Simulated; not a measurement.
Timings for GeSi53: PBE, HSE06 and more

The system is a supercell of composition GeSi53. A run at the HSE06 level (54 atoms, 1×1×1 shifted k mesh) needed 51 s, on 8 threads of an Intel Xeon Platinum 8259CL (Cascade Lake), building on an earlier run. Every run below took under a minute.

Cell: 54 atoms, edges of 11.603 Å, angles of 60°, 20.46 Å³ per atom. Single points with forces, run with an electronic-structure code. Settings: no spin polarisation. Each run used 8 threads of an Intel Xeon Platinum 8259CL (Cascade Lake).

Method  Basis                         k mesh         Gap (eV)  Largest force (eV/Å)  Wall time  Notes
PBE     PAW (an earlier set), 420 eV  2×2×2 shifted  0.95      0.015                 9.8 s      started from an earlier run; also populations and analysis of states
r²SCAN  PAW (an earlier set), 500 eV  2×2×2 shifted  1.15      0.093                 27 s
HSE06   PAW (an earlier set), 420 eV  1×1×1 shifted  –         0.118                 51 s       started from an earlier run; also populations and analysis of states

No ratio to PBE is drawn for r²SCAN or HSE06, since the runs differ in settings. At one k point in this cell, the results of HSE06 may be off.

The HSE06 run was launched with:
    dft run input.yaml --threads 8 --pin off --max-ram 18841MiB --backend cpu --events-out ev --progress --plain --runs-dir out

Each time is the wall time of a single run on a host shared with other jobs, which makes it rough. The program was a development build of December 2026, and later builds may differ in speed. Gaps lie between the cell's highest filled and lowest empty level on the k mesh. The results hold for the settings shown, and need not be converged.
